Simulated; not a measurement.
C4H4FNO at 3 levels of theory: results, times and hardware

C4H4FNO (SMILES Oc1c[nH]cc1F) has 11 atoms, and is taken here as neutral and with spin multiplicity 1. A run at the CCSD(T)/def2-SVP level (118 basis functions) finished in 36 s, on 2 threads of an Intel Xeon at 2.5 GHz (Skylake/Cascade Lake). Every run below took under a minute.

Neighbour distances include: C–F 1.33 Å, C–O 1.35 Å, C–N 1.36 to 1.37 Å, C–C 1.38 to 1.42 Å. Single points, run with an electronic-structure code. Each one ran with 2 threads of an Intel Xeon at 2.5 GHz (Skylake/Cascade Lake).

Method   Basis                       Energy (hartree)  Correlation energy (hartree)  Wall time  Notes
MP2      def2-TZVPP (273 functions)  −383.97552        −1.31546                      20 s       7 frozen orbitals
CCSD(T)  def2-SVP (118 functions)    −383.32439        −1.11447                      36 s       7 frozen orbitals

No cost ratio is given, since the runs differ in settings.

Another geometry was used too. Neighbour distances include: C–F 1.34 Å, C–O 1.36 Å, C–N 1.36 Å, C–C 1.37 to 1.41 Å. Single point, computed with an electronic-structure code. Settings: def2-SVP (118 functions); no search from other starts. r²SCAN-D4 took 4.2 s on 2 threads of an Intel Xeon at 2.5 GHz (Skylake/Cascade Lake). Result: energy −384.12947 hartree, HOMO–LUMO gap 5.37 eV.

The CCSD(T)/def2-SVP run was launched with:
    dft run input.yaml --threads 2 --pin off --max-ram 5220MiB --events-out events.jsonl --progress --plain --runs-dir runs

Each time is the wall time of a single run on a shared host, where other jobs can slow it. The program was a development build of December 2026, and later builds may differ in speed. Unless noted, its times include a search for a lower state from other starts. The results hold for the settings shown, and need not be converged.
